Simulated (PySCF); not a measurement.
# How long does PBE0 take for C6H13N?

C6H13N (SMILES CN=CCC(C)C) has 20 atoms, and is taken here as neutral and with spin multiplicity 1. An NMR calculation at the PBE0/ANO-RCC-VDZP level (163 basis functions) needed 68 s in PySCF, on 1 thread of an Arm Neoverse N1. Every run below took under five minutes.

Neighbour distances: C–N 1.26 to 1.43 Å, C–C 1.50 to 1.53 Å, C–H 1.09 to 1.10 Å. NMR calculations, computed with PySCF 2.14.0 (with in-house routines). Settings: density fitting. Each one ran with 1 thread of an Arm Neoverse N1.
- B97-2 (def2-SVPD, 244 functions; also fields on a grid): 79 s; mean C shielding 142.1 ppm, mean H shielding 29.65 ppm, HOMO–LUMO gap 6.46 eV
- PBE0 (ANO-RCC-VDZP, 163 functions): 68 s; mean C shielding 136.5 ppm, mean H shielding 29.51 ppm, HOMO–LUMO gap 6.85 eV

No ratio is drawn from the two times, since the runs differ in settings.

Times are wall-clock times, each measured once on a host shared with other jobs, which makes it rough. The results hold for the settings shown, and need not be converged.
